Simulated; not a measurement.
Timings for Si2PNH8: HF and r²SCAN

Si2PNH8 (SMILES N=[SiH2].[SiH3]P) has 12 atoms, and is taken here as neutral and with spin multiplicity 1. A run at the r²SCAN-D4/def2-SVP level (108 basis functions) took 3.9 s, on 1 thread of an Arm Neoverse V2.

Neighbour distances include: Si–P 2.24 Å, Si–N 1.61 Å, P–H 1.38 Å, Si–H 1.45 to 1.47 Å. No bond of normal length joins SiNH3 and SiPH5, which come within 2.87 Å. Single points, run with an electronic-structure code. Each one ran with 1 thread of an Arm Neoverse V2.

Method     Basis                     Energy (hartree)  Wall time  Notes
r²SCAN-D4  def2-SVP (108 functions)  −979.39215        3.9 s      no search from other starts
HF         STO-3G (40 functions)     −966.39529        0.29 s

No cost ratio is given, since the runs differ in settings.

The r²SCAN-D4/def2-SVP run was launched with:
    dft run input.yaml --threads 1 --pin off --max-ram 2610MiB --events-out events.jsonl --progress --plain --runs-dir runs

Each time is the wall time of a single run on a host shared with other jobs, which makes it rough. The program was a development build of December 2026, and later builds may differ in speed. Unless noted, its times include a search for a lower state from other starts. Results belong to these settings; their convergence is not shown here.
